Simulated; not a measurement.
# What PBE and PBE0 cost for TiAl6

TiAl6 has 7 atoms, and is taken here as neutral and with spin multiplicity 3, which need not be its ground state. A run at the PBE0-D4/def2-TZVP level (267 basis functions) needed 2.9 min, on 4 threads of an Arm Neoverse V1. Every run below took under five minutes.

Neighbour distances: Ti–Al 2.60 to 2.83 Å, Al–Al 2.48 to 2.89 Å. Single points, run with an electronic-structure code. Settings: def2-TZVP (267 functions); unrestricted; no search from other starts. Each one ran with 4 threads of an Arm Neoverse V1.
- PBE-D4 (started from an earlier run): 19 s; energy −2303.06396 hartree
- r²SCAN-D4 (started from an earlier run): 1.8 min; energy −2303.86336 hartree
- PBE0-D4: 2.9 min; energy −2303.17025 hartree

No ratio to PBE-D4 is drawn for r²SCAN-D4 or PBE0-D4, because of different settings or a start from an earlier run. ⟨S²⟩ of the unrestricted determinant reaches 2.67, against 2.00 for a pure spin state.

The PBE0-D4 run was launched with `dft run in.yaml --threads 4 --pin off --events-out ev --progress --plain --max-ram 4787MiB`.

Each time is the wall time of a single run on a host shared with other jobs, which makes it rough. The program was a development build of December 2026, and later builds may differ in speed. Results belong to these settings; their convergence is not shown here.
